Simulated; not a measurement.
# How long does r²SCAN take for B2SiH4OF?

B2SiH4OF has 9 atoms, and is taken here as neutral and with spin multiplicity 2. A run at the r²SCAN-D4/def2-SVP level (94 basis functions) needed 3.3 s, on 2 threads of an Arm Neoverse V2.

Neighbour distances include: Si–F 1.60 Å, Si–O 1.60 Å, B–O 1.51 to 1.52 Å, B–B 1.50 Å. Single points, run with an electronic-structure code. Settings: unrestricted. Each one ran with 2 threads of an Arm Neoverse V2.

| Method | Basis | Energy (hartree) | Wall time | Notes |
| --- | --- | --- | --- | --- |
| r²SCAN-D4 | def2-SVP (94 functions) | −516.25985 | 3.3 s | no search from other starts |
| HF | STO-3G (33 functions) | −508.53348 | 0.18 s |  |

No ratio is drawn from the two times, since the runs differ in settings.

The r²SCAN-D4/def2-SVP run was launched with `dft run input.yaml --threads 2 --pin off --max-ram 4350MiB --events-out events.jsonl --progress --plain --runs-dir runs`.

Times are wall-clock times, each measured once on a shared host, where other jobs can slow it. The times of the program are those of a development build of December 2026. Unless noted, its times include a search for a lower state from other starts. The results hold for the settings shown, and need not be converged.
